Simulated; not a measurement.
Li4S2: results and run times by method

Li4S2 has 6 atoms, and is taken here as neutral and with spin multiplicity 1. A run at the CCSD(T)/def2-TZVPP level (160 basis functions) took 19 s, on 4 threads of an Arm Neoverse V1, building on an earlier run. Every run below took under a minute.

Neighbour distances: Li–S 2.09 to 2.26 Å, Li–Li 2.44 Å. Single points, computed with an electronic-structure code. Settings: no search from other starts; started from an earlier run. Each one ran with 4 threads of an Arm Neoverse V1.

Method     Basis                       Energy (hartree)  Correlation energy (hartree)  HOMO–LUMO gap (eV)  Dipole (D)  Wall time  Notes
PBE-D4     def2-TZVP (130 functions)   −826.28067        –                             2.41                0.04        1.3 s      also forces
revPBE-D4  def2-TZVP (130 functions)   −826.56715        –                             2.32                –           1.2 s
r²SCAN-D4  def2-TZVP (130 functions)   −826.64329        –                             3.17                –           2.6 s
LC-ωPBE    def2-TZVP (130 functions)   −826.42317        –                             7.67                –           1.4 s
PBE0-D4    def2-TZVP (130 functions)   −826.36290        –                             3.94                –           1.3 s
CCSD(T)    def2-TZVPP (160 functions)  −825.70094        −0.58818                      –                   –           19 s       10 frozen orbitals

No ratio to PBE-D4/def2-TZVP is drawn for the higher levels, since the runs differ in settings.

The CCSD(T)/def2-TZVPP run was launched with:
    dft run in.yaml --threads 4 --pin off --events-out ev --progress --plain --max-ram 3916MiB

Times are wall-clock times, each measured once on a host shared with other jobs, which makes it rough. The times of the program are those of a development build of December 2026. Results belong to these settings; their convergence is not shown here.
